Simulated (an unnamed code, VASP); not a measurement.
Timings for CoBiO3: PBE and r²SCAN

The system is a crystal of composition CoBiO3. A run at the r²SCAN+U level (5 atoms, 6×6×6 k mesh) finished in 6.4 min in VASP, with 1 MPI rank on an AMD EPYC 9R14 (Zen 4).

Starting cell: 5 atoms, space group Pm-3m, edges of 4.230 Å, angles of 90°, 15.14 Å³ per atom. Relaxation of cell and atoms, run with the unnamed code. Further output: populations. Settings: plane waves to 420 eV with PAW; a 10×10×10 k mesh; spin-polarised; PBE. Result: relaxed volume 15.08 Å³/atom, no gap, net moment 2.58 μB.

Another cell: 5 atoms, space group Pm-3m, edges of 3.977 Å, angles of 90°, 12.58 Å³ per atom. Single point with populations, run with VASP 6.6.1. Settings: plane waves to 660 eV with PAW (Bi_d, Co, O); a 6×6×6 k mesh; spin-polarised. r²SCAN+U (U = 5.8 eV on Co) took 6.4 min with 1 MPI rank on an AMD EPYC 9R14 (Zen 4). Result: no gap, pressure −17.0 GPa, net moment 2.75 μB.

The time of r²SCAN+U includes a first step with PBE, which took 1.8 min.

Each step of the r²SCAN+U run was launched with:
    mpirun -np 1 vasp_std > vasp.out

Times are wall-clock times, each measured once on a host shared with other jobs, which makes it rough. The unnamed code was a development build of December 2026. Results belong to these settings; their convergence is not shown here.
